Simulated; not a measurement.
Timings for C2H3AlSn: HF and r²SCAN

C2H3AlSn (SMILES [AlH+][Sn-]1[CH]=[CH]1) has 7 atoms, and is taken here as neutral and with spin multiplicity 1. A run at the r²SCAN-D4/def2-SVP level (87 basis functions) finished in 2.6 s, on 1 thread of an Intel Xeon Platinum 8259CL (Cascade Lake). Every run below took under ten seconds.

Neighbour distances include: Al–Sn 2.53 Å, Sn–C 2.24 to 2.25 Å, C–C 1.30 Å, Al–H 1.60 Å. Single points, computed with an electronic-structure code. Hardware for each run: 1 thread of an Intel Xeon Platinum 8259CL (Cascade Lake).

Method     Basis                    Energy (hartree)  Wall time  Notes
r²SCAN-D4  def2-SVP (87 functions)  −534.49300        2.6 s      no search from other starts; core potential
HF         STO-3G (49 functions)    −6278.67348       1.2 s

No ratio is drawn from the two times, since the runs differ in settings.

The r²SCAN-D4/def2-SVP run was launched with:
    dft run input.yaml --threads 1 --pin off --max-ram 2610MiB --events-out events.jsonl --progress --plain --runs-dir runs

Times are wall-clock times, each measured once on a shared host, where other jobs can slow it. The program was a development build of December 2026, and later builds may differ in speed. Unless noted, its times include a search for a lower state from other starts. The results hold for the settings shown, and need not be converged.
